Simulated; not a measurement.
# How long does CCSD(T) take for C2H5Se?

C2H5Se has 8 atoms, and is taken here with a charge of +1 and with spin multiplicity 1. A run at the CCSD(T)/def2-TZVPP level (180 basis functions) needed 60 s, on 2 threads of an Intel Xeon Platinum 8259CL (Cascade Lake). Every run below took under five minutes.

Neighbour distances: C–C 1.20 Å, Se–H 1.47 to 1.49 Å, C–H 1.07 Å. No bond of normal length joins C2H2 and H3Se, which come within 3.01 Å. Single points, run with an electronic-structure code. Settings: def2-TZVPP (180 functions). Each run used 2 threads of an Intel Xeon Platinum 8259CL (Cascade Lake).

| Method | Energy (hartree) | Correlation energy (hartree) | HOMO–LUMO gap (eV) | Wall time | Notes |
| --- | --- | --- | --- | --- | --- |
| PBE-D4 | −2479.93589 | – | – | 2.7 s |  |
| r²SCAN-D4 | −2480.33979 | – | – | 5.5 s |  |
| B3LYP-D4 | −2480.45447 | – | – | 4.3 s |  |
| PBE0-D4 | −2480.01810 | – | 6.45 | 4.2 s |  |
| ωB97M-V | −2480.22031 | – | – | 9.5 s |  |
| CCSD(T) | −2478.79949 | −0.65458 | – | 60 s | 11 frozen orbitals |

On like hardware and at like settings, r²SCAN-D4 took about 2.0 times as long as PBE-D4, ωB97M-V about 3.5 times and CCSD(T) about 22 times.

The CCSD(T) run was launched with `dft run in.yaml --threads 2 --pin off --events-out ev --progress --plain --max-ram 4352MiB`.

Each time is the wall time of a single run on a host shared with other jobs, which makes it rough. The program was a development build of December 2026, and later builds may differ in speed. Unless noted, its times include a search for a lower state from other starts. Results belong to these settings; their convergence is not shown here.
